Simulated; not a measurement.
# C8H8O2 at 11 levels of theory: results, times and hardware

C8H8O2 (SMILES Cc1ccc(C(=O)O)cc1) has 18 atoms, and is taken here as neutral and with spin multiplicity 1. A run at the CCSD(T)/def2-TZVPP level (422 basis functions) finished in 27 s, on one NVIDIA H100 GPU and 2 threads of an AMD EPYC 7R13 (Zen 3). Every run below took under a minute.

Neighbour distances: C–O 1.20 to 1.35 Å, C–C 1.38 to 1.50 Å, O–H 0.97 Å, C–H 1.08 to 1.09 Å. Single points, computed with an electronic-structure code. Hardware for each run: one NVIDIA H100 GPU and 2 threads of an AMD EPYC 7R13 (Zen 3).

| Method | Basis | Energy (hartree) | Correlation energy (hartree) | HOMO–LUMO gap (eV) | Dipole (D) | Wall time | Notes |
| --- | --- | --- | --- | --- | --- | --- | --- |
| LDA | def2-TZVPP (422 functions) | −456.41532 | – | 4.12 | – | 2.2 s |  |
| revPBE-D4 | def2-TZVPP (422 functions) | −460.25134 | – | 4.17 | – | 2.6 s |  |
| B97M-V | def2-TZVPP (422 functions) | −460.30383 | – | 4.54 | – | 4.0 s |  |
| r²SCAN-D4 | def2-TZVPP (422 functions) | −460.08026 | – | 4.48 | 2.56 | 3.4 s | also forces |
| CAM-B3LYP-D4 | def2-TZVPP (422 functions) | −460.11988 | – | 8.26 | – | 2.5 s |  |
| HSE06-D4 | def2-TZVPP (422 functions) | −459.78613 | – | 5.25 | – | 2.8 s |  |
| PBE0-D4 | def2-TZVPP (422 functions) | −459.81128 | – | 6.01 | – | 2.7 s |  |
| PBE-QIDH | def2-TZVPP (422 functions) | −459.72190 | – | – | – | 4.4 s | 10 frozen orbitals |
| MP2 | def2-QZVPP (810 functions) | −459.40625 | −1.84618 | – | – | 10 s | 10 frozen orbitals |
| RPA@PBE | def2-TZVPP (422 functions) | −460.14238 | −2.69991 | – | – | 4.6 s | 10 frozen orbitals |
| CCSD(T) | def2-TZVPP (422 functions) | −459.38348 | −1.84273 | – | – | 27 s | 10 frozen orbitals |

No ratio to LDA/def2-TZVPP is drawn for the higher levels, because of different settings or a GPU on a shared host.

The CCSD(T)/def2-TZVPP run was launched with `dft run in.yaml --threads 2 --pin off --events-out ev --progress --plain --max-ram 22528MiB --backend cuda --devices 0, --max-vram 18GiB`.

Times are wall-clock times, each measured once on a shared host, where other jobs can slow it. Other jobs may have used the GPU too. The times of the program are those of a development build of December 2026. Unless noted, its times include a search for a lower state from other starts. Results belong to these settings; their convergence is not shown here.
